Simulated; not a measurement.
# Ba3B2O6 at 2 levels of theory: results, times and hardware

The system is a periodic cell of composition Ba3B2O6. A run at the r²SCAN level (22 atoms, 4×3×3 k mesh) took 1.7 min, on 1 thread of an Arm Neoverse V1. Every run below took under five minutes.

Cell: 22 atoms, space group Pnnm, edges of 5.275, 7.154 and 10.304 Å, angles of 90°, 17.68 Å³ per atom. Single points with forces, stress, populations and field gradients, run with an electronic-structure code. Settings: a 4×3×3 k mesh; no spin polarisation. Hardware for each run: 1 thread of an Arm Neoverse V1.

| Method | Basis | Gap (eV) | Pressure (GPa) | Largest force (eV/Å) | Wall time |
| --- | --- | --- | --- | --- | --- |
| PBE | PAW, 420 eV | 3.19 | −1.1 | 0.118 | 48 s |
| r²SCAN | PAW, 500 eV | 3.60 | −2.9 | 0.376 | 1.7 min |

No ratio is drawn from the two times, since the runs differ in settings.

The r²SCAN run was launched with `dft run input.yaml --threads 1 --pin off --max-ram 2560MiB --backend cpu --events-out ev --progress --plain --runs-dir out`.

Times are wall-clock times, each measured once on a host shared with other jobs, which makes it rough. The program was a development build of December 2026, and later builds may differ in speed. Gaps are read on the k mesh, which can miss the band edges. Results belong to these settings; their convergence is not shown here.
